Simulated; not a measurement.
C2H2FN: results and run times by method

C2H2FN has 6 atoms, and is taken here with a charge of +1 and with spin multiplicity 2. A run at the CCSD(T)/def2-TZVPP level (152 basis functions) finished in 67 s, on 2 threads of an Arm Neoverse V2.

Neighbour distances include: C–F 1.29 Å, C–N 1.41 to 1.61 Å, C–C 1.27 Å, N–H 1.02 Å. Single points, run with an electronic-structure code. Settings: unrestricted. Hardware for each run: 2 threads of an Arm Neoverse V2.

Method     Basis                       Energy (hartree)  Correlation energy (hartree)  Wall time  Notes
PBE-D4     def2-TZVPP (152 functions)  −231.38190        –                             1.6 s
r²SCAN-D4  def2-TZVPP (152 functions)  −231.51149        –                             3.6 s
B3LYP-D4   def2-TZVPP (152 functions)  −231.62522        –                             2.2 s
PBE0-D4    def2-TZVPP (152 functions)  −231.37508        –                             2.1 s
ωB97M-V    def2-TZVPP (152 functions)  −231.55063        –                             7.0 s
B2PLYP     def2-TZVPP (152 functions)  −231.45938        –                             3.6 s      4 frozen orbitals
MP2        def2-QZVPP (288 functions)  −231.20819        −0.77764                      10 s       4 frozen orbitals
CCSD(T)    def2-TZVPP (152 functions)  −231.19244        −0.77174                      67 s       4 frozen orbitals

No ratio to PBE-D4/def2-TZVPP is drawn for the higher levels, because of different settings or searches for a lower state.

The CCSD(T)/def2-TZVPP run was launched with:
    dft run in.yaml --threads 2 --pin off --events-out ev --progress --plain --max-ram 4352MiB

Times are wall-clock times, each measured once on a shared host, where other jobs can slow it. The times of the program are those of a development build of December 2026. Unless noted, its times include a search for a lower state from other starts. The results hold for the settings shown, and need not be converged.
